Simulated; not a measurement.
# What PBE and HSE06 cost for In2GaAs3

The system is a crystal of composition In2GaAs3. A run at the HSE06 level (6 atoms, 6×6×6 k mesh) needed 13 min, on 4 threads of an Intel Xeon Platinum 8259CL (Cascade Lake).

Cell: 6 atoms, space group I-4m2, edges of 9.467 Å, angles of 154.3°, 154.3° and 36.6°, 26.51 Å³ per atom. Single points with forces and stress, run with an electronic-structure code. Settings: no spin polarisation.

| Method | Basis | k mesh | Gap (eV) | Pressure (GPa) | Largest force (eV/Å) | Wall time | Hardware | Notes |
| --- | --- | --- | --- | --- | --- | --- | --- | --- |
| PBE | PAW, 420 eV | 6×6×6 | none | 2.2 | 0.002 | 8.0 s | 4 threads, Arm Neoverse V2 | also fields on a grid |
| r²SCAN | PAW, 500 eV | 8×8×8 | 0.20 | 0.0 | 0.001 | 21 s | 4 threads, Intel Xeon Platinum 8259CL (Cascade Lake) | also bands on a path |
| HSE06 | PAW, 420 eV | 6×6×6 | 0.51 | 0.1 | 0.053 | 13 min | 4 threads, Intel Xeon Platinum 8259CL (Cascade Lake) | also bands on a path |

No ratio to PBE is drawn for r²SCAN or HSE06, since the runs differ in hardware and settings. HSE06 gives a gap of 0.51 eV where PBE gives none.

Starting cell: 6 atoms, space group I-4m2, edges of 9.552 Å, angles of 154.1°, 154.1° and 36.9°, 27.67 Å³ per atom. Relaxations of cell and atoms, computed with an electronic-structure code. Settings: a 12×12×12 k mesh; no spin polarisation.

| Method | Basis | Relaxed volume (Å³/atom) | Gap (eV) | Wall time | Hardware |
| --- | --- | --- | --- | --- | --- |
| PBE | PAW, 420 eV | 27.57 | none | 6.4 min | 1 thread, Intel Xeon Platinum 8488C (Sapphire Rapids) |
| r²SCAN | PAW, 500 eV | 26.53 | 0.19 | 39 min | 1 thread, Intel Xeon at 2.5 GHz (Skylake/Cascade Lake) |

No ratio is drawn from the two times, since the runs differ in hardware and settings.

The HSE06 run was launched with `dft run input.yaml --threads 4 --pin off --max-ram 6451MiB --backend cpu --events-out ev --progress --plain --runs-dir out`.

Times are wall-clock times, each measured once on a shared host, where other jobs can slow it. The program was a development build of December 2026, and later builds may differ in speed. Gaps are read on the k mesh, which can miss the band edges. Results belong to these settings; their convergence is not shown here.
